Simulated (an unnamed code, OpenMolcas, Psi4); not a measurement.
# What PBE and CCSD(T) cost for SiCl

SiCl has 2 atoms, and is taken here as neutral and with spin multiplicity 4, which need not be its ground state. A run at the CCSD(T)/def2-QZVPP level (140 basis functions) took 7.0 s in the unnamed code, on 4 threads of an Arm Neoverse V2.

Neighbour distances: Si–Cl 2.06 Å. Single points, run with the unnamed code.

| Method | Basis | Energy (hartree) | Correlation energy (hartree) | Wall time | Hardware | Notes |
| --- | --- | --- | --- | --- | --- | --- |
| PBE | 6-31G (26 functions) | −749.14331 | – | 0.90 s | 1 thread, Arm Neoverse V2 | unrestricted |
| r²SCAN | 6-31G (26 functions) | −749.43068 | – | 1.3 s | 1 thread, Arm Neoverse V2 | unrestricted |
| HF | 6-31G (26 functions) | −748.26616 | – | 0.15 s | 1 thread, Arm Neoverse V2 | unrestricted |
| B3LYP | 6-31G (26 functions) | −749.50504 | – | 0.54 s | 1 thread, Arm Neoverse V2 | unrestricted |
| PBE0 | 6-31G (26 functions) | −749.20893 | – | 0.55 s | 1 thread, Arm Neoverse V2 | unrestricted |
| ωB97M-V | 6-31G (26 functions) | −749.42853 | – | 2.6 s | 1 thread, Arm Neoverse V2 | unrestricted |
| B2PLYP | 6-31G (26 functions) | −749.16554 | – | 0.63 s | 1 thread, Arm Neoverse V2 | 10 frozen orbitals; unrestricted |
| MP2 | 6-31G (26 functions) | −748.32047 | −0.05524 | 0.75 s | 1 thread, Arm Neoverse V2 | 10 frozen orbitals; restricted open-shell; also forces |
| RPA@PBE | 6-31G (26 functions) | −748.36124 | −0.11120 | 1.5 s | 1 thread, Arm Neoverse V2 | 10 frozen orbitals; unrestricted |
| SC-NEVPT2(3,5) | 6-31G (26 functions) | −748.32025 | – | 0.93 s | 1 thread, Arm Neoverse V2 | frozen core; restricted open-shell; density fitting |
| CCSD(T) | 6-31G (26 functions) | −748.33237 | −0.06621 | 0.45 s | 1 thread, Arm Neoverse V2 | 10 frozen orbitals; unrestricted |
| CCSD(T) | def2-QZVPP (140 functions) | −748.68234 | −0.29683 | 7.0 s | 4 threads, Arm Neoverse V2 | 10 frozen orbitals; unrestricted |
| CCSDT(Q) | 6-31G (26 functions) | −748.33268 | −0.06651 | 2.8 s | 1 thread, Arm Neoverse V2 | 10 frozen orbitals; unrestricted |
| CCSDTQ | 6-31G (26 functions) | −748.33268 | −0.06651 | 32 s | 1 thread, Arm Neoverse V2 | 10 frozen orbitals; unrestricted |
| CCSDTQ | cc-pVDZ (36 functions) | −748.54421 | −0.19694 | 48 s | 1 × NVIDIA H100 + 2 threads, AMD EPYC 7R13 (Zen 3) | 10 frozen orbitals; unrestricted |
| full CI | 6-31G (26 functions) | −748.33267 | – | 2.1 min | 1 thread, Arm Neoverse V2 | 10 frozen orbitals; restricted open-shell |

No ratio to PBE/6-31G is drawn for the higher levels, because of different hardware or settings or searches for a lower state. CCSDTQ/6-31G lies 0.31 millihartree below CCSD(T)/6-31G.

Another geometry was used too. Neighbour distances: Si–Cl 2.07 Å. Single points, computed with Psi4 1.11. Settings: aug-cc-pVTZ (100 functions); unrestricted. Each run used 1 thread of an Intel Xeon at 2.7 GHz.

| Method | Energy (hartree) | Correlation energy (hartree) | Dipole (D) | Notes |
| --- | --- | --- | --- | --- |
| BLYP | −749.57688 | – | 0.50 |  |
| r²SCAN | −749.53449 | – | 0.88 |  |
| HF | −748.37740 | – | 1.31 | also forces |
| ωB97M-V | −749.53233 | – | 0.70 |  |
| B2PLYP | −749.33238 | – | – | 10 frozen orbitals; density fitting for correlation |
| MP2 | −748.61669 | −0.23929 | – | 10 frozen orbitals |
| MP3 | −748.63968 | −0.26228 | – | 10 frozen orbitals |
| CCSD(T) | −748.65367 | −0.27627 | – | 10 frozen orbitals |

MP2 gives 87 % of the correlation energy of CCSD(T).

The geometry is the same as just above. Single points, run with OpenMolcas 26.06. Settings: aug-cc-pVTZ (100 functions); unrestricted. Hardware for each run: 1 thread of an Arm Neoverse V1.

| Method | Energy (hartree) | Dipole (D) |
| --- | --- | --- |
| PBE | −749.24925 | 0.55 |
| r²SCAN | −749.53458 | 0.88 |
| HF | −748.37740 | 1.31 |
| B3LYP | −749.61054 | 0.70 |

The CCSD(T)/def2-QZVPP run was launched with `dft run in.yaml --threads 4 --pin off --events-out ev --progress --plain --max-ram 9574MiB`.

Each time is the wall time of a single run on a host shared with other jobs, which makes it rough. Other jobs may have used the GPU too. The times of the unnamed code are those of a development build of December 2026. Unless noted, its times include a search for a lower state from other starts. Results belong to these settings; their convergence is not shown here.
